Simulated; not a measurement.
CH7AlClNSi at 8 levels of theory: results, times and hardware

CH7AlClNSi (SMILES C[SiH](Cl)[NH][AlH2]) has 12 atoms, and is taken here as neutral and with spin multiplicity 1. A run at the CCSD(T)/def2-TZVPP level (286 basis functions) took 4.4 min, on 4 threads of an Arm Neoverse V1. Every run below took under five minutes.

Neighbour distances include: Si–Cl 2.08 Å, Si–N 1.71 Å, Si–C 1.86 Å, Al–N 1.79 Å. Single points, computed with an electronic-structure code. Hardware for each run: 4 threads of an Arm Neoverse V1.

Method     Basis                       Energy (hartree)  Correlation energy (hartree)  HOMO–LUMO gap (eV)  Dipole (D)  Wall time  Notes
PBE-D4     def2-TZVPP (286 functions)  −1088.78543       –                             4.96                2.08        3.9 s      also forces
r²SCAN-D4  def2-TZVPP (286 functions)  −1089.25039       –                             5.60                2.14        8.0 s      also forces
B3LYP-D4   def2-TZVPP (286 functions)  −1089.47081       –                             6.57                2.11        8.0 s      also forces
PBE0-D4    def2-TZVPP (286 functions)  −1088.89006       –                             7.03                –           5.5 s
ωB97X-V    def2-TZVPP (286 functions)  −1089.20743       –                             11.31               –           13 s
B2PLYP     def2-TZVPP (286 functions)  −1088.93798       –                             –                   –           9.0 s      17 frozen orbitals
MP2        def2-QZVPP (534 functions)  −1087.82524       −0.84216                      –                   –           33 s       17 frozen orbitals
CCSD(T)    def2-TZVPP (286 functions)  −1087.82137       −0.87246                      –                   –           4.4 min    17 frozen orbitals

With matching settings and hardware, r²SCAN-D4/def2-TZVPP took about 2.1 times as long as PBE-D4/def2-TZVPP, and B3LYP-D4/def2-TZVPP about 2.1 times. No ratio to PBE-D4/def2-TZVPP is drawn for the other higher levels, since the runs differ in settings.

The CCSD(T)/def2-TZVPP run was launched with:
    dft run in.yaml --threads 4 --pin off --events-out ev --progress --plain --max-ram 10444MiB

Each time is the wall time of a single run on a host shared with other jobs, which makes it rough. The program was a development build of December 2026, and later builds may differ in speed. Unless noted, its times include a search for a lower state from other starts. The results hold for the settings shown, and need not be converged.
